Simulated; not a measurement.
# What r²SCAN and CCSD(T) cost for C4H7FOSi

C4H7FOSi (SMILES C#C[SiH](F)OCC) has 14 atoms, and is taken here as neutral and with spin multiplicity 1. A run at the CCSD(T)/def2-SVP level (137 basis functions) took 32 s, on 2 threads of an Intel Xeon at 2.7 GHz. Every run below took under a minute.

Neighbour distances include: Si–F 1.62 Å, Si–O 1.64 Å, Si–C 1.83 Å, C–O 1.43 Å. Single points, computed with an electronic-structure code. Each one ran with 2 threads of an Intel Xeon at 2.7 GHz.
- MP2 (def2-TZVPP, 326 functions; 11 frozen orbitals): 14 s; energy −620.24530 hartree, correlation energy −1.24752 hartree
- CCSD(T) (def2-SVP, 137 functions; 11 frozen orbitals): 32 s; energy −619.56679 hartree, correlation energy −1.07722 hartree

No ratio is drawn from the two times, since the runs differ in settings.

Another geometry was used too. Neighbour distances include: Si–F 1.62 Å, Si–O 1.61 Å, Si–C 1.84 Å, C–O 1.40 Å. Single point, run with an electronic-structure code. Settings: def2-SVP (137 functions); no search from other starts. r²SCAN-D4 took 2.0 s on 2 threads of an Intel Xeon at 2.7 GHz. Result: energy −620.68404 hartree.

The CCSD(T)/def2-SVP run was launched with `dft run input.yaml --threads 2 --pin off --max-ram 5220MiB --events-out events.jsonl --progress --plain --runs-dir runs`.

Times are wall-clock times, each measured once on a host shared with other jobs, which makes it rough. The times of the program are those of a development build of December 2026. Unless noted, its times include a search for a lower state from other starts. The results hold for the settings shown, and need not be converged.
